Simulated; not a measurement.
# What PBE and PBE0 cost for CHAgO2

CHAgO2 has 5 atoms, and is taken here as neutral and with spin multiplicity 3, which need not be its ground state. A run at the PBE0-D4/def2-TZVP level (139 basis functions) needed 5.5 s, on 4 threads of an AMD EPYC 7B13 (Zen 3). Every run below took under ten seconds.

Neighbour distances: Ag–O 1.97 Å, Ag–C 1.97 Å, C–O 1.13 Å, O–H 0.96 Å. Single points, run with an electronic-structure code. Settings: def2-TZVP (139 functions); unrestricted; no search from other starts; core potential. Hardware for each run: 4 threads of an AMD EPYC 7B13 (Zen 3).
- PBE-D4 (started from an earlier run): 2.7 s; energy −335.90897 hartree
- r²SCAN-D4 (started from an earlier run): 6.0 s; energy −336.04802 hartree
- PBE0-D4: 5.5 s; energy −335.86948 hartree

No ratio to PBE-D4 is drawn for r²SCAN-D4 or PBE0-D4, because of different settings or a start from an earlier run.

The PBE0-D4 run was launched with `dft run in.yaml --threads 4 --pin off --events-out ev --progress --plain --max-ram 3916MiB`.

Times are wall-clock times, each measured once on a shared host, where other jobs can slow it. The program was a development build of December 2026, and later builds may differ in speed. The results hold for the settings shown, and need not be converged.
